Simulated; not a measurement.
# Na4H4 at 3 levels of theory: results, times and hardware

Na4H4 has 8 atoms, and is taken here with a charge of +1 and with spin multiplicity 2. A run at the PBE0-D4/def2-TZVP level (152 basis functions) needed 7.5 s, on 4 threads of an Intel Xeon at 2.5 GHz, building on an earlier run. Every run below took under ten seconds.

Neighbour distances: Na–Na 3.63 to 3.64 Å, Na–H 2.04 Å. Single points, run with an electronic-structure code. Settings: def2-TZVP (152 functions); unrestricted; no search from other starts; started from an earlier run. Hardware for each run: 4 threads of an Intel Xeon at 2.5 GHz.

| Method | Energy (hartree) | Wall time |
| --- | --- | --- |
| PBE-D4 | −650.83834 | 6.1 s |
| r²SCAN-D4 | −651.18554 | 8.6 s |
| PBE0-D4 | −650.88544 | 7.5 s |

No ratio to PBE-D4 is drawn for r²SCAN-D4 or PBE0-D4, because of a start from an earlier run.

The PBE0-D4 run was launched with `dft run in.yaml --threads 4 --pin off --events-out ev --progress --plain --max-ram 3916MiB`.

Each time is the wall time of a single run on a shared host, where other jobs can slow it. The times of the program are those of a development build of December 2026. Results belong to these settings; their convergence is not shown here.
